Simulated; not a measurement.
Timings for AlSi2HF3: HF and r²SCAN

AlSi2HF3 (SMILES [F][Al-]([F])([F])[Si+]=[SiH+]) has 7 atoms, and is taken here with a charge of +1 and with spin multiplicity 3, which need not be its ground state. A run at the r²SCAN-D4/def2-SVP level (101 basis functions) finished in 2.5 s, on 2 threads of an Intel Xeon 6975P-C (Granite Rapids). Every run below took under ten seconds.

Neighbour distances: Si–Si 2.24 Å, Al–Si 2.70 Å, Al–F 1.62 to 1.65 Å, Si–H 1.50 Å. Single points, computed with an electronic-structure code. Settings: unrestricted. Each run used 2 threads of an Intel Xeon 6975P-C (Granite Rapids).

Method     Basis                     Energy (hartree)  Wall time  Notes
r²SCAN-D4  def2-SVP (101 functions)  −1120.63405       2.5 s      no search from other starts
HF         STO-3G (43 functions)     −1104.71317       1.2 s

No cost ratio is given, since the runs differ in settings.

The r²SCAN-D4/def2-SVP run was launched with:
    dft run input.yaml --threads 2 --pin off --max-ram 4350MiB --events-out events.jsonl --progress --plain --runs-dir runs

Times are wall-clock times, each measured once on a shared host, where other jobs can slow it. The program was a development build of December 2026, and later builds may differ in speed. Unless noted, its times include a search for a lower state from other starts. Results belong to these settings; their convergence is not shown here.
